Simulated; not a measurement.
# C3H6GeO: results and run times by method

C3H6GeO (SMILES C#C[CH](O)[GeH3]) has 11 atoms, and is taken here as neutral and with spin multiplicity 1. A run at the CCSD(T)/def2-TZVPP level (256 basis functions) needed 4.1 min, on 4 threads of an Arm Neoverse V1. Every run below took under five minutes.

Neighbour distances include: Ge–C 2.00 Å, C–O 1.42 Å, C–C 1.20 to 1.45 Å, Ge–H 1.54 Å. Single points, computed with an electronic-structure code. Hardware for each run: 4 threads of an Arm Neoverse V1.

| Method | Basis | Energy (hartree) | Correlation energy (hartree) | HOMO–LUMO gap (eV) | Dipole (D) | Wall time | Notes |
| --- | --- | --- | --- | --- | --- | --- | --- |
| PBE-D4 | def2-TZVPP (256 functions) | −2269.58943 | – | 5.08 | 1.01 | 2.7 s | also forces |
| r²SCAN-D4 | def2-TZVPP (256 functions) | −2270.01863 | – | 5.64 | 1.06 | 5.0 s | also forces |
| B3LYP-D4 | def2-TZVPP (256 functions) | −2270.20314 | – | 6.84 | 1.13 | 5.5 s | also forces |
| PBE0-D4 | def2-TZVPP (256 functions) | −2269.65306 | – | 7.31 | – | 3.4 s |  |
| ωB97X-V | def2-TZVPP (256 functions) | −2269.88498 | – | 11.67 | – | 9.0 s |  |
| B2PLYP | def2-TZVPP (256 functions) | −2269.61371 | – | – | – | 7.0 s | 13 frozen orbitals |
| MP2 | def2-QZVPP (497 functions) | −2268.64837 | −1.28778 | – | – | 29 s | 13 frozen orbitals |
| CCSD(T) | def2-TZVPP (256 functions) | −2268.35439 | −1.04425 | – | – | 4.1 min | 13 frozen orbitals |

With matching settings and hardware, r²SCAN-D4/def2-TZVPP took about 1.8 times as long as PBE-D4/def2-TZVPP, and B3LYP-D4/def2-TZVPP about 2.0 times. No ratio to PBE-D4/def2-TZVPP is drawn for the other higher levels, since the runs differ in settings.

The CCSD(T)/def2-TZVPP run was launched with `dft run in.yaml --threads 4 --pin off --events-out ev --progress --plain --max-ram 10444MiB`.

Times are wall-clock times, each measured once on a host shared with other jobs, which makes it rough. The times of the program are those of a development build of December 2026. Unless noted, its times include a search for a lower state from other starts. Results belong to these settings; their convergence is not shown here.
